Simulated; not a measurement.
# What PBE and CCSD(T) cost for ZnBr2

ZnBr2 (SMILES [Br][Zn][Br]) has 3 atoms, and is taken here as neutral and with spin multiplicity 3, which need not be its ground state. A run at the CCSD(T)/cc-pVDZ level (97 basis functions) needed 5.4 min, on 1 thread of an Arm Neoverse V1. Every run below took under ten minutes.

Neighbour distances: Zn–Br 2.22 Å. Single points, computed with an electronic-structure code. Settings: cc-pVDZ (97 functions); unrestricted. Each run used 1 thread of an Arm Neoverse V1.

| Method | Energy (hartree) | Correlation energy (hartree) | Wall time | Notes |
| --- | --- | --- | --- | --- |
| SVWN5 | −6917.67093 | – | 4.0 min |  |
| revPBE | −6927.07454 | – | 3.5 min |  |
| HF | −6922.54632 | – | 2.0 min |  |
| MP2 | −6923.41983 | −0.87351 | 3.7 min | 23 frozen orbitals |
| CCSD(T) | −6923.38457 | −0.83824 | 5.4 min | 23 frozen orbitals |

No ratio to SVWN5 is drawn for MP2 or CCSD(T), because of different settings or searches for a lower state. MP2 gives 104 % of the correlation energy of CCSD(T).

Another geometry was used too. Neighbour distances: Zn–Br 2.47 Å. Single points, run with an electronic-structure code. Settings: def2-TZVPD (165 functions); unrestricted; no search from other starts. Each run used 4 threads of an AMD EPYC 7B13 (Zen 3).

| Method | Energy (hartree) | Wall time | Notes |
| --- | --- | --- | --- |
| PBE-D4 | −6926.66372 | 5.5 s | started from an earlier run |
| r²SCAN-D4 | −6927.65394 | 12 s | started from an earlier run |
| PBE0-D4 | −6926.84820 | 7.0 s |  |

No ratio to PBE-D4 is drawn for r²SCAN-D4 or PBE0-D4, because of different settings or a start from an earlier run.

The CCSD(T)/cc-pVDZ run was launched with `dft run input.yaml --threads 1 --pin off --max-ram 2610MiB --events-out events.jsonl --progress --plain --runs-dir runs`.

Each time is the wall time of a single run on a host shared with other jobs, which makes it rough. The program was a development build of December 2026, and later builds may differ in speed. Unless noted, its times include a search for a lower state from other starts. The results hold for the settings shown, and need not be converged.
